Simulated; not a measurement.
# What PBE and r²SCAN cost for Ni2Al3

The system is a crystal of composition Ni2Al3. A run at the r²SCAN level (10 atoms, 6×6×10 k mesh) finished in 76 s, on 1 thread of an Arm Neoverse V2. Every run below took under ten minutes.

Starting cell: 10 atoms, space group P4/mbm, edges of 6.385, 6.385 and 3.334 Å, angles of 90°, 13.60 Å³ per atom. Relaxation of cell and atoms, computed with an electronic-structure code. Settings: plane waves to 420 eV with PAW; a 6×6×10 k mesh; no spin polarisation. PBE took 6.0 min on 1 thread of an Arm Neoverse V2. Result: relaxed volume 13.34 Å³/atom, no gap.

Another cell: 10 atoms, space group P4/mbm, edges of 6.668, 6.668 and 3.000 Å, angles of 90°, 13.34 Å³ per atom. Single point with forces and stress, computed with an electronic-structure code. Settings: plane waves to 500 eV with PAW; a 6×6×10 k mesh; no spin polarisation. r²SCAN took 76 s on 1 thread of an Arm Neoverse V2. Result: no gap, pressure −4.4 GPa, largest force 0.042 eV/Å.

The r²SCAN run was launched with `dft run input.yaml --threads 1 --pin off --max-ram 2560MiB --backend cpu --events-out ev --progress --plain --runs-dir out`.

Each time is the wall time of a single run on a host shared with other jobs, which makes it rough. The program was a development build of December 2026, and later builds may differ in speed. Results belong to these settings; their convergence is not shown here.
